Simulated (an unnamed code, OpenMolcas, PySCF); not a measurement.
# How long does CCSDT take for HS?

HS (SMILES [SH-]) has 2 atoms, and is taken here with a charge of −1 and with spin multiplicity 3, which need not be its ground state. A run at the CCSDT/6-31G* level (20 basis functions) took 2.0 s in PySCF, on 1 thread of an Arm Neoverse V1.

Neighbour distances: S–H 1.35 Å. Single points, computed with PySCF 2.14.0. Settings: 6-31G* (20 functions); unrestricted. Hardware for each run: 1 thread of an Arm Neoverse V1.

| Method | Energy (hartree) | Correlation energy (hartree) | Wall time | Notes |
| --- | --- | --- | --- | --- |
| PBE | −398.40603 | – | 1.8 s |  |
| r²SCAN | −398.55728 | – | 2.9 s |  |
| B3LYP | −398.60253 | – | 2.0 s |  |
| M06-2X | −398.55086 | – | 2.8 s |  |
| PBE0 | −398.44326 | – | 1.9 s |  |
| B2PLYP | −398.42807 | – | 2.0 s | 5 frozen orbitals |
| MP2 | −398.00226 | −0.09811 | 0.78 s | 5 frozen orbitals |
| CISD | −398.01694 | −0.11278 | 0.85 s | 5 frozen orbitals |
| CCSD(T) | −398.02268 | −0.11853 | 0.93 s | 5 frozen orbitals |
| CCSDT | −398.02304 | −0.11889 | 2.0 s | 5 frozen orbitals |

No ratio to PBE is drawn for the higher levels, because of a very short run. The highest filled level lies above zero in at least one run, where the extra charge is then held only by the finite basis. CCSDT lies 0.36 millihartree below CCSD(T).

The geometry is the same as above. Single points, run with OpenMolcas 26.06. Settings: 3-21G (15 functions). Hardware for each run: 1 thread of an Arm Neoverse V1.

| Method | Energy (hartree) | Notes |
| --- | --- | --- |
| PBE | −396.42956 | unrestricted |
| r²SCAN | −396.56333 | unrestricted |
| HF | −395.94994 | unrestricted |
| B3LYP | −396.63071 | unrestricted |
| CCSD(T) | −395.99530 | 5 frozen orbitals; restricted open-shell |

The highest filled level lies above zero in at least one run, where the extra charge is then held only by the finite basis.

Neighbour distances: S–H 1.35 Å. Single points, run with the unnamed code. Settings: def2-TZVPPD; unrestricted. Each one ran with 2 threads of an AMD EPYC (Zen 3).

| Method | Energy (hartree) | Correlation energy (hartree) | Notes |
| --- | --- | --- | --- |
| PBE-D4 | −398.53396 | – |  |
| r²SCAN-D4 | −398.67650 | – |  |
| PBE0-D4 | −398.56579 | – |  |
| B2PLYP | −398.57470 | – | 5 frozen orbitals |
| CCSD(T) | −398.22945 | −0.19443 | 5 frozen orbitals |

No ratio to PBE-D4 is drawn for the higher levels, because of different settings or searches for a lower state. The T1 diagnostic reaches 0.073, so coupled cluster is less dependable here than usual.

The CCSDT/6-31G* run was launched with `OMP_NUM_THREADS=1 python job.py`.

Times are wall-clock times, each measured once on a shared host, where other jobs can slow it. The unnamed code was a development build of December 2026. The results hold for the settings shown, and need not be converged.
